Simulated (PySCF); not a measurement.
# The cost of calculations on C4H7B2NO

C4H7B2NO (SMILES BOBn1cccc1) has 15 atoms, and is taken here as neutral and with spin multiplicity 1. An NMR calculation at the PBE0/pcSseg-1 level (171 basis functions) finished in 38 s in PySCF, on 1 thread of an Arm Neoverse N1.

Neighbour distances include: B–O 1.33 to 1.34 Å, C–N 1.39 Å, B–N 1.44 Å, C–C 1.37 to 1.43 Å. NMR calculations, run with PySCF 2.14.0 (with in-house routines). Settings: pcSseg-1 (171 functions); density fitting. Each one ran with 1 thread of an Arm Neoverse N1.
- KT3: 51 s; mean C shielding 69.9 ppm, mean H shielding 25.29 ppm, HOMO–LUMO gap 3.60 eV
- PBE0 (continuum solvent, water): 38 s; mean C shielding 60.3 ppm, mean H shielding 24.92 ppm, HOMO–LUMO gap 5.84 eV

No ratio is drawn from the two times, since the runs differ in settings.

Times are wall-clock times, each measured once on a host shared with other jobs, which makes it rough. Results belong to these settings; their convergence is not shown here.
